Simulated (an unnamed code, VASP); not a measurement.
The cost of calculations on YbZn2

The system is a crystal of composition YbZn2. A run at the r²SCAN+U level (6 atoms, 6×6×6 k mesh) finished in 35 min in VASP, with 1 MPI rank on an Intel Xeon.

Starting cell: 6 atoms, space group Fd-3m, edges of 5.226 Å, angles of 60°, 16.82 Å³ per atom. Relaxation of cell and atoms, run with the unnamed code. Settings: plane waves to 420 eV with PAW; a 4×4×4 k mesh; no spin polarisation; PBE. Result: relaxed volume 19.34 Å³/atom, no gap.

Another cell: 6 atoms, space group Fd-3m, edges of 5.262 Å, angles of 60°, 17.17 Å³ per atom. Single point with fields on a grid, run with VASP 6.6.1. Settings: plane waves to 800 eV with PAW (Yb, Zn); a 6×6×6 k mesh; no spin polarisation. r²SCAN+U (U = 4.55 eV on Yb) took 35 min with 1 MPI rank on an Intel Xeon. Result: no gap, pressure 7.7 GPa.

The time of r²SCAN+U includes a first step with PBE, which took 16 min.

Each step of the r²SCAN+U run was launched with:
    mpirun -np 1 vasp_std > vasp.out

Each time is the wall time of a single run on a shared host, where other jobs can slow it. The unnamed code was a development build of December 2026. Results belong to these settings; their convergence is not shown here.
